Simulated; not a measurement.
CH8AlSi2: results and run times by method

CH8AlSi2 (SMILES C[Si+]([AlH2])[SiH3]) has 12 atoms, and is taken here with a charge of +1 and with spin multiplicity 1. A run at the r²SCAN-D4/def2-SVP level (108 basis functions) needed 2.1 s, on 2 threads of an Intel Xeon Platinum 8259CL (Cascade Lake). Every run below took under ten seconds.

Neighbour distances include: Si–Si 2.41 Å, Al–Si 2.51 Å, Si–C 1.92 Å, Si–H 1.46 to 1.47 Å. Single points, computed with an electronic-structure code. Hardware for each run: 2 threads of an Intel Xeon Platinum 8259CL (Cascade Lake).

Method     Basis                     Energy (hartree)  HOMO–LUMO gap (eV)  Wall time  Notes
r²SCAN-D4  def2-SVP (108 functions)  −863.59852        2.20                2.1 s      no search from other starts
HF         STO-3G (40 functions)     −852.10979        –                   0.32 s

No ratio is drawn from the two times, since the runs differ in settings.

The r²SCAN-D4/def2-SVP run was launched with:
    dft run input.yaml --threads 2 --pin off --max-ram 4350MiB --events-out events.jsonl --progress --plain --runs-dir runs

Each time is the wall time of a single run on a host shared with other jobs, which makes it rough. The times of the program are those of a development build of December 2026. Unless noted, its times include a search for a lower state from other starts. The results hold for the settings shown, and need not be converged.
